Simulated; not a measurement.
# How long does CCSD(T) take for C4H6ClF?

C4H6ClF (SMILES CC1(Cl)CC1F) has 12 atoms, and is taken here as neutral and with spin multiplicity 1. A run at the CCSD(T)/def2-TZVPP level (281 basis functions) finished in 4.5 min, on 4 threads of an Intel Xeon Platinum 8175M (Skylake). Every run below took under five minutes.

Neighbour distances: C–Cl 1.76 Å, C–F 1.36 Å, C–C 1.49 to 1.50 Å, C–H 1.08 to 1.09 Å. Single points, run with an electronic-structure code. Each one ran with 4 threads of an Intel Xeon Platinum 8175M (Skylake).

| Method | Basis | Energy (hartree) | Correlation energy (hartree) | HOMO–LUMO gap (eV) | Dipole (D) | Wall time | Notes |
| --- | --- | --- | --- | --- | --- | --- | --- |
| PBE-D4 | def2-TZVPP (281 functions) | −715.67781 | – | 5.83 | 1.07 | 5.5 s | also forces |
| r²SCAN-D4 | def2-TZVPP (281 functions) | −715.99718 | – | 6.40 | 1.14 | 8.0 s | also forces |
| PBE0-D4 | def2-TZVPP (281 functions) | −715.73550 | – | 8.30 | – | 7.0 s |  |
| ωB97M-V | def2-TZVPP (281 functions) | −716.03975 | – | 12.62 | 1.08 | 21 s | also forces |
| ωB97X-V | def2-TZVPP (281 functions) | −716.02045 | – | 12.96 | – | 14 s |  |
| B2PLYP | def2-TZVPP (281 functions) | −715.82994 | – | – | – | 13 s | 10 frozen orbitals |
| MP2 | def2-QZVPP (535 functions) | −715.19483 | −1.19447 | – | – | 32 s | 10 frozen orbitals |
| CCSD(T) | def2-TZVPP (281 functions) | −715.17672 | −1.20029 | – | – | 4.5 min | 10 frozen orbitals |

With matching settings and hardware, r²SCAN-D4/def2-TZVPP took about 1.5 times as long as PBE-D4/def2-TZVPP, and ωB97M-V/def2-TZVPP about 3.8 times. No ratio to PBE-D4/def2-TZVPP is drawn for the other higher levels, since the runs differ in settings.

The CCSD(T)/def2-TZVPP run was launched with `dft run in.yaml --threads 4 --pin off --events-out ev --progress --plain --max-ram 10444MiB`.

Times are wall-clock times, each measured once on a shared host, where other jobs can slow it. The times of the program are those of a development build of December 2026. Unless noted, its times include a search for a lower state from other starts. The results hold for the settings shown, and need not be converged.
